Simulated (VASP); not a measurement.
# Ga3Al4 at 2 levels of theory: results, times and hardware

The system is a crystal of composition Ga3Al4. A run at the r²SCAN level (7 atoms, 12×12×2 k mesh) took 11 min in VASP, with 1 MPI rank on an AMD EPYC (Zen 5).

Cell: 7 atoms, space group P-3m1, edges of 2.939, 2.939 and 16.232 Å, angles of 90°, 90° and 120°, 17.35 Å³ per atom. Single points with forces and stress, computed with VASP 6.6.1. Settings: a 12×12×2 k mesh; no spin polarisation.
- PBE (plane waves to 500 eV with PAW (Al, Ga_d)): 2.1 min with 1 MPI rank on an Intel Xeon; no gap, pressure 0.0 GPa, largest force 0.004 eV/Å
- r²SCAN (plane waves to 550 eV with PAW (Al, Ga_d); also fields on a grid): 11 min with 1 MPI rank on an AMD EPYC (Zen 5); no gap, pressure −3.5 GPa, largest force 0.031 eV/Å

No cost ratio is given, since the runs differ in hardware and settings. The time of r²SCAN includes a first step with PBE, which took 2.5 min.

Each step of the r²SCAN run was launched with `mpirun -np 1 vasp_std > vasp.out`.

Times are wall-clock times, each measured once on a host shared with other jobs, which makes it rough. Results belong to these settings; their convergence is not shown here.
